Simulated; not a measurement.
# How long does CCSD(T) take for C4H8GeS?

C4H8GeS (SMILES C=CC=[C](S)[GeH3]) has 14 atoms, and is taken here as neutral and with spin multiplicity 1. A run at the CCSD(T)/def2-SVP level (146 basis functions) finished in 91 s, on 2 threads of an Intel Xeon at 2.5 GHz (Skylake/Cascade Lake).

Neighbour distances include: Ge–C 1.94 Å, C–S 1.77 Å, C–C 1.34 to 1.45 Å, Ge–H 1.54 Å. Single points, computed with an electronic-structure code. Hardware for each run: 2 threads of an Intel Xeon at 2.5 GHz (Skylake/Cascade Lake).

| Method | Basis | Energy (hartree) | Correlation energy (hartree) | Wall time | Notes |
| --- | --- | --- | --- | --- | --- |
| MP2 | def2-TZVPP (326 functions) | −2630.13228 | −1.08724 | 47 s | 18 frozen orbitals |
| CCSD(T) | def2-SVP (146 functions) | −2629.46619 | −0.99515 | 91 s | 18 frozen orbitals |

No cost ratio is given, since the runs differ in settings.

Another geometry was used too. Neighbour distances include: Ge–C 1.96 Å, C–S 1.77 Å, C–C 1.33 to 1.44 Å, Ge–H 1.49 to 1.50 Å. Single point, computed with an electronic-structure code. Settings: def2-SVP (146 functions); no search from other starts. r²SCAN-D4 took 6.9 s on 2 threads of an Intel Xeon at 2.5 GHz (Skylake/Cascade Lake). Result: energy −2631.75109 hartree, HOMO–LUMO gap 3.46 eV.

The CCSD(T)/def2-SVP run was launched with `dft run input.yaml --threads 2 --pin off --max-ram 5220MiB --events-out events.jsonl --progress --plain --runs-dir runs`.

Times are wall-clock times, each measured once on a host shared with other jobs, which makes it rough. The program was a development build of December 2026, and later builds may differ in speed. Unless noted, its times include a search for a lower state from other starts. Results belong to these settings; their convergence is not shown here.
